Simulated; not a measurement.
# The cost of calculations on CH5AlOS

CH5AlOS has 9 atoms, and is taken here as neutral and with spin multiplicity 1. A run at the CCSD(T)/def2-TZVPP level (216 basis functions) took 43 s, on 4 threads of an Arm Neoverse V2.

Neighbour distances include: Al–S 2.49 Å, Al–O 1.74 Å, Al–C 1.89 Å, C–O 1.47 Å. The geometry need not be a minimum. Single points, run with an electronic-structure code. Hardware for each run: 4 threads of an Arm Neoverse V2.

| Method | Basis | Energy (hartree) | Correlation energy (hartree) | HOMO–LUMO gap (eV) | Wall time | Notes |
| --- | --- | --- | --- | --- | --- | --- |
| BLYP-D4 | def2-TZVPP (216 functions) | −756.98625 | – | – | 1.3 s |  |
| PBE-D4 | def2-TZVPP (216 functions) | −756.56756 | – | – | 1.4 s |  |
| B97M-V | def2-TZVPP (216 functions) | −756.82534 | – | – | 6.0 s |  |
| r²SCAN-D4 | def2-TZVPP (216 functions) | −756.89167 | – | – | 2.9 s |  |
| HF | STO-3G (33 functions) | −746.28275 | – | – | 0.10 s |  |
| B3LYP-D4 | def2-TZVPP (216 functions) | −757.06058 | – | – | 1.7 s |  |
| PBE0-D4 | def2-TZVPP (216 functions) | −756.62428 | – | 5.02 | 1.9 s |  |
| ωB97M-V | def2-TZVPP (216 functions) | −756.91665 | – | – | 5.5 s |  |
| PBE-QIDH | def2-TZVPP (216 functions) | −756.42804 | – | – | 3.3 s | 12 frozen orbitals |
| MP2 | def2-QZVPP (404 functions) | −755.88562 | −0.73612 | – | 11 s | 12 frozen orbitals |
| RPA@PBE | def2-TZVPP (216 functions) | −756.21426 | −1.14495 | – | 3.5 s | 12 frozen orbitals |
| CCSD(T) | def2-TZVPP (216 functions) | −755.87865 | −0.75361 | – | 43 s | 12 frozen orbitals |

On like hardware and at like settings, PBE-QIDH/def2-TZVPP took about 2.3 times as long as PBE-D4/def2-TZVPP, RPA@PBE/def2-TZVPP about 2.5 times and CCSD(T)/def2-TZVPP about 30 times. No ratio to PBE-D4/def2-TZVPP is drawn for MP2/def2-QZVPP, since the runs differ in settings.

The CCSD(T)/def2-TZVPP run was launched with `dft run in.yaml --threads 4 --pin off --events-out ev --progress --plain --max-ram 9574MiB`.

Each time is the wall time of a single run on a shared host, where other jobs can slow it. The times of the program are those of a development build of December 2026. Unless noted, its times include a search for a lower state from other starts. The results hold for the settings shown, and need not be converged.
